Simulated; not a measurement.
# How long does r²SCAN take for CH3GaInN?

CH3GaInN has 7 atoms, and is taken here as neutral and with spin multiplicity 1. A run at the r²SCAN-D4/def2-SVP level (101 basis functions) finished in 3.6 s, on 1 thread of an Arm Neoverse V2. Every run below took under ten seconds.

Neighbour distances include: In–N 2.37 Å, In–C 2.33 Å, Ga–N 2.01 Å, C–N 1.54 Å. Single points, run with an electronic-structure code. Each run used 1 thread of an Arm Neoverse V2.

| Method | Basis | Energy (hartree) | HOMO–LUMO gap (eV) | Wall time | Notes |
| --- | --- | --- | --- | --- | --- |
| r²SCAN-D4 | def2-SVP (101 functions) | −2209.32336 | 2.67 | 3.6 s | no search from other starts; core potential |
| HF | STO-3G (58 functions) | −7676.53825 | – | 4.5 s |  |

No cost ratio is given, since the runs differ in settings.

The r²SCAN-D4/def2-SVP run was launched with `dft run input.yaml --threads 1 --pin off --max-ram 2610MiB --events-out events.jsonl --progress --plain --runs-dir runs`.

Each time is the wall time of a single run on a host shared with other jobs, which makes it rough. The times of the program are those of a development build of December 2026. Unless noted, its times include a search for a lower state from other starts. The results hold for the settings shown, and need not be converged.
